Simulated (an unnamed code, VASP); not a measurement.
# The cost of calculations on TlAsF4

The system is a crystal of composition TlAsF4. A relaxation of cell and atoms at the r²SCAN+rVV10 level (6 atoms, 4×4×8 k mesh) finished in 63 min in VASP, with 1 MPI rank on an Intel Xeon.

Starting cell: 6 atoms, space group Cmmm, edges of 5.798, 5.798 and 3.370 Å, angles of 90°, 90° and 90.6°, 18.88 Å³ per atom. Relaxation of cell and atoms, computed with VASP 6.6.1. Settings: plane waves to 660 eV with PAW (As, F, Tl_d); a 4×4×8 k mesh; no spin polarisation. r²SCAN+rVV10 took 63 min with 1 MPI rank on an Intel Xeon. Result: relaxed volume 18.52 Å³/atom, gap 1.97 eV.

The time of r²SCAN+rVV10 includes a first relaxation with PBE, which took 13 min.

Starting cell: 12 atoms, space group P1, edges of 5.716, 5.729 and 6.765 Å, angles of 88.8°, 90.6° and 90.3°, 18.46 Å³ per atom. Relaxation of cell and atoms, computed with the unnamed code. Further output: fields on a grid. Settings: plane waves to 420 eV with PAW; a 4×4×4 k mesh; no spin polarisation; PBEsol. Result: relaxed volume 19.69 Å³/atom, gap 4.43 eV.

Each step of the r²SCAN+rVV10 run was launched with `mpirun -np 1 vasp_std > vasp.out`.

Each time is the wall time of a single run on a shared host, where other jobs can slow it. Gaps are read on the k mesh, which can miss the band edges. The results hold for the settings shown, and need not be converged.
